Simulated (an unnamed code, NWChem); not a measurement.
How long does MP2 take for C12H8S?

C12H8S (SMILES c1ccc2c(c1)sc1ccccc12) has 21 atoms, and is taken here as neutral and with spin multiplicity 1. A run at the MP2/cc-pVTZ level (494 basis functions) needed 53 s in the unnamed code, on 4 threads of an Arm Neoverse V1.

Neighbour distances: C–S 1.75 Å, C–C 1.38 to 1.45 Å, C–H 1.08 Å. Single points, computed with the unnamed code. Each run used 4 threads of an Arm Neoverse V1.

Method     Basis                    Energy (hartree)  Dipole (D)  Wall time  Notes
PBE-D4     def2-TZVPP               −859.75946        0.63        16 s       also forces
r²SCAN-D4  def2-TZVPP               −860.21096        0.72        29 s       also forces
B3LYP-D4   def2-TZVPP               −860.55822        0.70        33 s       also forces
PBE0-D4    def2-TZVPP               −859.82820        0.75        32 s       also forces
ωB97M-V    def2-TZVPP               −860.29800        0.77        84 s       also forces
B2PLYP     def2-TZVPP               −859.96005        –           67 s
MP2        cc-pVTZ (494 functions)  −858.84087        –           53 s

At the same numerical settings on the same kind of machine, r²SCAN-D4/def2-TZVPP took about 1.9 times as long as PBE-D4/def2-TZVPP, and ωB97M-V/def2-TZVPP about 5.4 times. No ratio to PBE-D4/def2-TZVPP is drawn for B2PLYP/def2-TZVPP or MP2/cc-pVTZ, since the runs differ in settings.

Another geometry was used too. Neighbour distances: C–S 1.72 Å, C–C 1.38 to 1.45 Å, C–H 1.08 to 1.09 Å. Single point, computed with the unnamed code. Settings: cc-pvdz. CCSD(T) took 82 s on 16 threads of an Arm Neoverse V2. Result: energy −858.48084 hartree.

Another geometry was used too. Neighbour distances: C–S 1.74 Å, C–C 1.38 to 1.44 Å, C–H 1.08 Å. Single points with forces, run with NWChem 7.3.0.

Method  Basis                     Energy (hartree)  HOMO–LUMO gap (eV)  Dipole (D)
BLYP    6-31+G* (254 functions)   −860.08034        3.44                0.65
r²SCAN  3-21G (137 functions)     −855.47780        3.93                0.95
HF      def2-SVP (226 functions)  −856.16477        10.35               1.03
PBE0    def2-SVP (226 functions)  −859.17852        5.16                0.73

No ratio to BLYP/6-31+G* is drawn for r²SCAN/3-21G or PBE0/def2-SVP, since the runs differ in hardware and settings.

The MP2/cc-pVTZ run was launched with:
    dft run input.yaml --threads 4 --pin off --max-ram 11264MiB --backend cpu --events-out ev --progress --plain --runs-dir out

Times are wall-clock times, each measured once, in some cases on a host shared with other jobs. The times of the unnamed code are those of a development build of December 2026. Unless noted, its times include a search for a lower state from other starts. Results belong to these settings; their convergence is not shown here.
